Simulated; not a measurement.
# Timings for C4H6Cl2GeO4: PBE, PBE0 and more

C4H6Cl2GeO4 has 17 atoms, and is taken here with a charge of +1 and with spin multiplicity 2. A run at the PBE0-D4/def2-TZVP level (406 basis functions) finished in 50 s, on 4 threads of an Arm Neoverse V1. Every run below took under five minutes.

Neighbour distances include: Ge–Cl 2.14 Å, Ge–O 1.83 Å, C–O 1.22 to 1.36 Å, C–C 1.51 Å. Single points, run with an electronic-structure code. Settings: def2-TZVP (406 functions); unrestricted; no search from other starts. Each run used 4 threads of an Arm Neoverse V1.

| Method | Energy (hartree) | Wall time | Notes |
| --- | --- | --- | --- |
| PBE-D4 | −3453.22199 | 17 s | started from an earlier run |
| B97M-V | −3453.67853 | 69 s | started from an earlier run |
| PBE0-D4 | −3453.31822 | 50 s |  |

No ratio to PBE-D4 is drawn for B97M-V or PBE0-D4, because of different settings or a start from an earlier run.

The PBE0-D4 run was launched with `dft run in.yaml --threads 4 --pin off --events-out ev --progress --plain --max-ram 6963MiB`.

Times are wall-clock times, each measured once on a shared host, where other jobs can slow it. The program was a development build of December 2026, and later builds may differ in speed. Results belong to these settings; their convergence is not shown here.
